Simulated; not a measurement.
What PBEsol and r²SCAN cost for CsBrF6

The system is a periodic cell of composition CsBrF6. A relaxation of cell and atoms at the r²SCAN+rVV10 level (8 atoms, 6×6×4 k mesh) needed 2.7 min, on 2 threads of an AMD EPYC 7R13 (Zen 3). Every run below took under five minutes.

Starting cell: 8 atoms, edges of 5.814, 5.794 and 6.241 Å, angles of 62.4°, 89.9° and 60.2°, 19.30 Å³ per atom. Relaxation of cell and atoms, run with an electronic-structure code. Settings: plane waves to 500 eV with PAW; a 6×6×4 k mesh; no spin polarisation. r²SCAN+rVV10 took 2.7 min on 2 threads of an AMD EPYC 7R13 (Zen 3). Result: relaxed volume 17.74 Å³/atom, gap 4.03 eV.

Starting cell: 16 atoms, space group P1, edges of 11.562, 5.735 and 6.257 Å, angles of 63.1°, 90.7° and 61.1°, 19.35 Å³ per atom. Relaxation of cell and atoms, computed with an electronic-structure code. Settings: plane waves to 420 eV with PAW; a 2×4×4 k mesh; no spin polarisation. PBEsol took 30 s on one NVIDIA H100 GPU and 2 threads of an AMD EPYC 7R13 (Zen 3). Result: relaxed volume 19.32 Å³/atom, gap 3.94 eV.

The r²SCAN+rVV10 run was launched with:
    dft run input.yaml --threads 2 --pin off --max-ram 29491MiB --backend cpu --events-out ev --progress --plain --runs-dir out

Each time is the wall time of a single run on a shared host, where other jobs can slow it. Other jobs may have used the GPU too. The program was a development build of December 2026, and later builds may differ in speed. Gaps are read on the k mesh, which can miss the band edges. Results belong to these settings; their convergence is not shown here.
